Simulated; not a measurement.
C2H8FPSi: results and run times by method

C2H8FPSi has 13 atoms, and is taken here with a charge of +1 and with spin multiplicity 2. A run at the B3LYP-D4/def2-SVPD level (175 basis functions) finished in 12 s, on 4 threads of an Arm Neoverse V1. Every run below took under a minute.

Neighbour distances include: Si–P 2.25 Å, Si–F 1.61 Å, Si–C 1.86 Å, P–H 1.42 Å. Single point with forces, run with an electronic-structure code. Settings: def2-SVPD (175 functions); unrestricted. B97M-V took 26 s on 4 threads of an Arm Neoverse V1. Result: energy −810.93698 hartree.

Another geometry was used too. Neighbour distances include: Si–P 2.03 Å, Si–F 1.78 Å, Si–C 2.00 to 2.05 Å, P–H 1.61 to 1.62 Å. No bond of normal length joins C2H6FPSi, H and H, which come within 1.34 Å. The geometry need not be a minimum. Single point with forces, run with an electronic-structure code. Settings: def2-SVPD (175 functions); unrestricted. B3LYP-D4 took 12 s on 4 threads of an Arm Neoverse V1. Result: energy −810.65135 hartree.

The B3LYP-D4 run was launched with:
    dft run in.yaml --threads 4 --pin off --events-out ev --progress --plain --max-ram 10444MiB

Each time is the wall time of a single run on a shared host, where other jobs can slow it. The times of the program are those of a development build of December 2026. Unless noted, its times include a search for a lower state from other starts. Results belong to these settings; their convergence is not shown here.
